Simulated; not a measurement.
What PBE and r²SCAN cost for PtPd3B2

The system is a crystal of composition PtPd3B2. A run at the r²SCAN level (6 atoms, 8×10×6 k mesh) finished in 58 s, on 1 thread of an Intel Xeon 6975P-C (Granite Rapids). Every run below took under five minutes.

Cell: 6 atoms, space group Pm, edges of 4.739, 3.187 and 5.179 Å, angles of 90°, 91° and 90°, 13.03 Å³ per atom. Single points with forces and stress, computed with an electronic-structure code. Settings: an 8×10×6 k mesh; no spin polarisation. Hardware for each run: 1 thread of an Intel Xeon 6975P-C (Granite Rapids).

Method  Basis        Gap (eV)  Pressure (GPa)  Largest force (eV/Å)  Wall time  Notes
PBE     PAW, 420 eV  none      0.0             0.009                 3.1 min    also bands on a path, DOS, Bader charges, populations and fields on a grid
r²SCAN  PAW, 500 eV  none      −3.4            0.104                 58 s

No ratio is drawn from the two times, since the runs differ in settings.

The r²SCAN run was launched with:
    dft run input.yaml --threads 1 --pin off --max-ram 2560MiB --backend cpu --events-out ev --progress --plain --runs-dir out

Each time is the wall time of a single run on a shared host, where other jobs can slow it. The program was a development build of December 2026, and later builds may differ in speed. The results hold for the settings shown, and need not be converged.
